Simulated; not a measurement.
SeS: results and run times by method

SeS (SMILES S=[Se]) has 2 atoms, and is taken here as neutral and with spin multiplicity 1. A run at the CCSD(T)/def2-QZVPP level (159 basis functions) took 17 s, on one NVIDIA H100 GPU and 2 threads of an AMD EPYC 7R13 (Zen 3). Every run below took under a minute.

Neighbour distances: Se–S 2.03 Å. Single points, computed with an electronic-structure code.

Method     Basis                       Energy (hartree)  Correlation energy (hartree)  HOMO–LUMO gap (eV)  Dipole (D)  Wall time  Hardware                                            Notes
LDA        def2-TZVPP (90 functions)   −2794.93286       –                             –                   –           2.1 s      2 threads, AMD EPYC 7R13 (Zen 3)
revPBE-D4  def2-TZVPP (90 functions)   −2799.45721       –                             –                   –           1.4 s      2 threads, AMD EPYC 7R13 (Zen 3)
B97M-V     def2-TZVPP (90 functions)   −2799.17369       –                             –                   –           4.2 s      2 threads, AMD EPYC 7R13 (Zen 3)
r²SCAN-D4  def2-TZVPP (90 functions)   −2799.67572       –                             –                   0.51        4.7 s      2 threads, AMD EPYC 7R13 (Zen 3)                    also forces
BHLYP-D4   def2-TZVPP (90 functions)   −2799.70026       –                             3.27                –           1.4 s      2 threads, AMD EPYC 7R13 (Zen 3)
HSE06-D4   def2-TZVPP (90 functions)   −2799.28983       –                             0.51                –           2.0 s      2 threads, AMD EPYC 7R13 (Zen 3)
PBE0-D4    def2-TZVPP (90 functions)   −2799.29372       –                             1.29                –           1.6 s      2 threads, AMD EPYC 7R13 (Zen 3)
B2PLYP     def2-TZVPP (90 functions)   −2799.21653       –                             –                   –           2.1 s      2 threads, AMD EPYC 7R13 (Zen 3)                    14 frozen orbitals
CCSD(T)    def2-TZVPP (90 functions)   −2797.81363       −0.47287                      –                   –           5.5 s      2 threads, AMD EPYC 7R13 (Zen 3)                    14 frozen orbitals
CCSD(T)    def2-QZVPP (159 functions)  −2798.17201       −0.77175                      –                   –           17 s       1 × NVIDIA H100 + 2 threads, AMD EPYC 7R13 (Zen 3)  14 frozen orbitals

No ratio to LDA/def2-TZVPP is drawn for the higher levels, because of different hardware or settings or possibly different loads on the hosts. A busy host probably lengthened the runs of LDA/def2-TZVPP and CCSD(T)/def2-QZVPP.

The CCSD(T)/def2-QZVPP run was launched with:
    dft run in.yaml --threads 2 --pin off --events-out ev --progress --plain --max-ram 32768MiB --backend cuda --devices 0, --max-vram 18GiB

Each time is the wall time of a single run on a shared host, where other jobs can slow it. Other jobs may have used the GPU too. The times of the program are those of a development build of December 2026. Unless noted, its times include a search for a lower state from other starts. The results hold for the settings shown, and need not be converged.
